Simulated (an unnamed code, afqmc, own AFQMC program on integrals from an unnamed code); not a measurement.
# Si2H4: results and run times by method

Si2H4 has 6 atoms, and is taken here as neutral and with spin multiplicity 1. A run at the CCSDT(Q)/cc-pVDZ level (56 basis functions) needed 95 s in the unnamed code, on 1 thread of an Arm Neoverse V2.

Neighbour distances: Si–Si 2.39 Å, Si–H 1.49 to 1.52 Å. Single points, run with the unnamed code. Settings: unrestricted.

| Method | Basis | Energy (hartree) | Correlation energy (hartree) | Wall time | Hardware | Notes |
| --- | --- | --- | --- | --- | --- | --- |
| PBE | cc-pVDZ (56 functions) | −580.98996 | – | 3.0 s | 1 thread, Arm Neoverse V2 |  |
| r²SCAN | cc-pVDZ (56 functions) | −581.23829 | – | 15 s | 1 thread, Arm Neoverse V1 |  |
| HF | cc-pVDZ (56 functions) | −580.11866 | – | 0.63 s | 1 thread, Arm Neoverse V2 |  |
| B3LYP | cc-pVDZ (56 functions) | −581.34513 | – | 2.6 s | 1 thread, Arm Neoverse V2 |  |
| BHLYP | cc-pVDZ (56 functions) | −581.29903 | – | 2.6 s | 1 thread, Arm Neoverse V2 |  |
| ωB97X-V | cc-pVDZ (56 functions) | −581.20382 | – | 10 s | 1 thread, Arm Neoverse V2 |  |
| B2PLYP | cc-pVDZ (56 functions) | −581.03701 | – | 4.3 s | 1 thread, Arm Neoverse V2 | 10 frozen orbitals |
| MP2 | cc-pVDZ (56 functions) | −580.29621 | −0.17755 | 0.90 s | 1 thread, Arm Neoverse V2 | 10 frozen orbitals |
| RPA@PBE | cc-pVDZ (56 functions) | −580.48987 | −0.39858 | 3.7 s | 1 thread, Arm Neoverse V2 | 10 frozen orbitals |
| CCSD(T) | cc-pVDZ (56 functions) | −580.35578 | −0.23713 | 8.0 s | 1 thread, Arm Neoverse V2 | 10 frozen orbitals; also forces |
| CCSD(T) | cc-pVTZ (124 functions) | −580.42844 | −0.28284 | 34 s | 1 × NVIDIA H100 + 2 threads, AMD EPYC 7R13 (Zen 3) | 10 frozen orbitals; also forces |
| CCSDT(Q) | cc-pVDZ (56 functions) | −580.35771 | −0.23905 | 95 s | 1 thread, Arm Neoverse V2 | 10 frozen orbitals |

No ratio to PBE/cc-pVDZ is drawn for the higher levels, because of different hardware or settings or searches for a lower state. ⟨S²⟩ of the unrestricted determinant reaches 0.49, against 0.00 for a pure spin state. CCSDT(Q)/cc-pVDZ lies 1.93 millihartree below CCSD(T)/cc-pVDZ. The T1 diagnostic reaches 0.093, so coupled cluster is less dependable here than usual. A busy host probably lengthened the run of CCSD(T)/cc-pVTZ.

Neighbour distances at the start: Si–Si 2.24 Å, Si–H 1.48 to 1.50 Å. Geometry optimisations, computed with the unnamed code. Hardware for each run: 4 threads of an Intel Xeon Platinum 8488C (Sapphire Rapids).

| Method | Basis | Energy (hartree) | Correlation energy (hartree) | Dipole (D) | Wall time | Notes |
| --- | --- | --- | --- | --- | --- | --- |
| PBE | def2-TZVPP (140 functions) | −581.01422 | – | 0.33 | 15 s |  |
| r²SCAN | def2-TZVPP (140 functions) | −581.25981 | – | 0.30 | 17 s |  |
| PBE0 | def2-TZVPP (140 functions) | −581.07184 | – | 0.20 | 11 s |  |
| MP2 | def2-TZVPP (140 functions) | −580.36690 | −0.23224 | – | 11 s | 10 frozen orbitals |
| CCSD(T) | cc-pV(T+d)Z | −580.43388 | −0.28834 | – | 94 s | 10 frozen orbitals; no search from other starts |

No ratio to PBE/def2-TZVPP is drawn for the higher levels, because of different settings or possibly different numbers of steps.

Neighbour distances: Si–Si 2.39 Å, Si–H 1.49 to 1.52 Å. Single point, computed with afqmc (an in-house AFQMC program). Settings: cc-pVDZ (56 functions); unrestricted; 12 correlated electrons; integrals made beforehand. AFQMC/HF (phaseless, with the HF trial state; statistical error 1.69 millihartree) result: energy −580.35869 hartree.

Another geometry was used too. Neighbour distances: Si–Si 2.25 Å, Si–H 1.47 Å. Single points, computed with the unnamed code. Settings: STO-3G (22 functions). Each run used 1 thread of an AMD EPYC 9R14 (Zen 4).

| Method | Energy (hartree) | Wall time | Notes |
| --- | --- | --- | --- |
| PBE | −574.19871 | 0.82 s |  |
| full CI | −573.51561 | 2.8 s | 10 frozen orbitals |

No ratio is drawn from the two times, because of a very short run.

The CCSDT(Q)/cc-pVDZ run was launched with `dft run in.yaml --threads 1 --pin off --events-out ev --progress --plain --max-ram 2393MiB`.

Times are wall-clock times, each measured once on a shared host, where other jobs can slow it. Other jobs may have used the GPU too. The times of the unnamed code are those of a development build of December 2026. Unless noted, its times include a search for a lower state from other starts. The results hold for the settings shown, and need not be converged.
